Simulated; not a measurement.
# The cost of calculations on SrMg14SnO16

The system is a periodic cell of composition SrMg14SnO16. A run at the r²SCAN level (32 atoms, 8×4×4 k mesh) took 3.2 min, on 4 threads of an Arm Neoverse N1. Every run below took under five minutes.

Cell: 32 atoms, space group Pmmm, edges of 4.475, 8.773 and 8.907 Å, angles of 90°, 10.93 Å³ per atom. Single point with forces, stress and populations, run with an electronic-structure code. Settings: plane waves to 420 eV with PAW; an 8×4×4 k mesh; no spin polarisation. PBE took 2.3 min on 4 threads of an Arm Neoverse N1. Result: no gap, pressure −0.3 GPa, largest force 0.105 eV/Å.

Another cell: 32 atoms, space group Pmmm, edges of 4.533, 9.128 and 9.679 Å, angles of 90°, 12.51 Å³ per atom. Single point with forces and stress, computed with an electronic-structure code. Settings: plane waves to 500 eV with PAW; an 8×4×4 k mesh; no spin polarisation. r²SCAN took 3.2 min on 4 threads of an Arm Neoverse N1. Result: no gap, pressure −17.0 GPa, largest force 1.164 eV/Å.

The forces show that the atoms are well away from equilibrium.

The r²SCAN run was launched with `dft run input.yaml --threads 4 --pin off --max-ram 7168MiB --backend cpu --events-out ev --progress --plain --runs-dir out`.

Times are wall-clock times, each measured once on a host shared with other jobs, which makes it rough. The program was a development build of December 2026, and later builds may differ in speed. Results belong to these settings; their convergence is not shown here.
